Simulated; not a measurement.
Timings for Ba2LaCu3O7: PBE and r²SCAN

The system is a crystal of composition Ba2LaCu3O7. A run at the r²SCAN level (13 atoms, 9×8×3 k mesh) finished in 1.9 min, on 1 thread of an Arm Neoverse V2. Every run below took under five minutes.

Cell: 13 atoms, space group Pmmm, edges of 3.912, 3.979 and 11.901 Å, angles of 90°, 14.25 Å³ per atom. Single points with forces, stress, populations and field gradients, run with an electronic-structure code. Settings: a 9×8×3 k mesh; no spin polarisation. Each one ran with 1 thread of an Arm Neoverse V2.

Method  Basis        Gap (eV)  Pressure (GPa)  Largest force (eV/Å)  Wall time  Notes
PBE     PAW, 420 eV  none      −0.7            0.074                 68 s       also fields on a grid
r²SCAN  PAW, 500 eV  none      −4.2            0.268                 1.9 min

No ratio is drawn from the two times, since the runs differ in settings.

The r²SCAN run was launched with:
    dft run input.yaml --threads 1 --pin off --max-ram 2560MiB --backend cpu --events-out ev --progress --plain --runs-dir out

Times are wall-clock times, each measured once on a host shared with other jobs, which makes it rough. The program was a development build of December 2026, and later builds may differ in speed. The results hold for the settings shown, and need not be converged.
